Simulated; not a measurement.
The cost of calculations on C3H11BSi

C3H11BSi (SMILES CB(C)C[SiH3]) has 16 atoms, and is taken here as neutral and with spin multiplicity 1. A run at the CCSD(T)/def2-TZVPP level (320 basis functions) needed 19 min, on 4 threads of an Arm Neoverse V1.

Neighbour distances: Si–C 1.88 Å, B–C 1.56 to 1.57 Å, Si–H 1.49 Å, C–H 1.09 to 1.10 Å. Single points, computed with an electronic-structure code. Hardware for each run: 4 threads of an Arm Neoverse V1.

Method     Basis                       Energy (hartree)  Correlation energy (hartree)  HOMO–LUMO gap (eV)  Dipole (D)  Wall time  Notes
LDA        def2-TZVPP (320 functions)  −432.73446        –                             5.58                –           1.9 s
revPBE-D4  def2-TZVPP (320 functions)  −435.28778        –                             5.78                –           2.9 s
B97M-V     def2-TZVPP (320 functions)  −435.30856        –                             6.46                –           13 s
r²SCAN-D4  def2-TZVPP (320 functions)  −435.24237        –                             6.37                0.73        7.0 s      also forces
HSE06-D4   def2-TZVPP (320 functions)  −435.04154        –                             7.22                –           4.7 s
LC-ωPBE    def2-TZVPP (320 functions)  −435.18068        –                             13.02               –           3.7 s
PBE0-D4    def2-TZVPP (320 functions)  −435.05921        –                             8.00                –           4.3 s
B2PLYP     def2-TZVPP (320 functions)  −435.09100        –                             –                   –           8.0 s      9 frozen orbitals
MP2        def2-QZVPP (628 functions)  −434.53967        −0.81309                      –                   –           42 s       9 frozen orbitals
RPA@PBE    def2-TZVPP (320 functions)  −435.02044        −1.36286                      –                   –           8.0 s      9 frozen orbitals
CCSD(T)    def2-TZVPP (320 functions)  −434.57531        −0.86471                      –                   –           19 min     9 frozen orbitals

At the same numerical settings on the same kind of machine, B2PLYP/def2-TZVPP took about 4.3 times as long as LDA/def2-TZVPP, RPA@PBE/def2-TZVPP about 4.3 times and CCSD(T)/def2-TZVPP about 630 times. No ratio to LDA/def2-TZVPP is drawn for r²SCAN-D4/def2-TZVPP or MP2/def2-QZVPP, since the runs differ in settings.

Another geometry was used too. Neighbour distances: Si–C 1.89 Å, B–C 1.56 to 1.57 Å, Si–H 1.50 Å, C–H 1.10 to 1.11 Å. Single points, computed with an electronic-structure code. Settings: def2-TZVP (227 functions); no search from other starts; started from an earlier run.

Method   Energy (hartree)  Correlation energy (hartree)  HOMO–LUMO gap (eV)  Wall time  Hardware                                            Notes
PBE-D4   −434.99041        –                             5.69                2.9 s      2 threads, AMD EPYC 7R13 (Zen 3)
CCSD(T)  −434.54386        −0.83743                      –                   11 s       1 × NVIDIA H100 + 2 threads, AMD EPYC 7R13 (Zen 3)  9 frozen orbitals

No cost ratio is given, since the runs differ in hardware.

The CCSD(T)/def2-TZVPP run was launched with:
    dft run in.yaml --threads 4 --pin off --events-out ev --progress --plain --max-ram 10444MiB

Times are wall-clock times, each measured once on a shared host, where other jobs can slow it. Other jobs may have used the GPU too. The times of the program are those of a development build of December 2026. Unless noted, its times include a search for a lower state from other starts. The results hold for the settings shown, and need not be converged.
